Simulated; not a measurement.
# CH3Al2Si at 2 levels of theory: results, times and hardware

CH3Al2Si (SMILES [AlH][Si]#[C][AlH2]) has 7 atoms, and is taken here as neutral and with spin multiplicity 2. A run at the r²SCAN-D4/def2-SVP level (83 basis functions) took 5.7 s, on 1 thread of an Intel Xeon 6975P-C (Granite Rapids). Every run below took under ten seconds.

Neighbour distances: Al–Si 2.44 Å, Si–C 1.73 Å, Al–C 1.92 Å, Al–H 1.57 to 1.66 Å. Single points, computed with an electronic-structure code. Settings: unrestricted. Each one ran with 1 thread of an Intel Xeon 6975P-C (Granite Rapids).

| Method | Basis | Energy (hartree) | Wall time | Notes |
| --- | --- | --- | --- | --- |
| r²SCAN-D4 | def2-SVP (83 functions) | −813.69182 | 5.7 s | no search from other starts |
| HF | STO-3G (35 functions) | −802.52654 | 0.82 s |  |

No ratio is drawn from the two times, since the runs differ in settings. ⟨S²⟩ of the unrestricted determinant reaches 2.25, against 0.75 for a pure spin state.

The r²SCAN-D4/def2-SVP run was launched with `dft run input.yaml --threads 1 --pin off --max-ram 2610MiB --events-out events.jsonl --progress --plain --runs-dir runs`.

Each time is the wall time of a single run on a host shared with other jobs, which makes it rough. The program was a development build of December 2026, and later builds may differ in speed. Unless noted, its times include a search for a lower state from other starts. The results hold for the settings shown, and need not be converged.
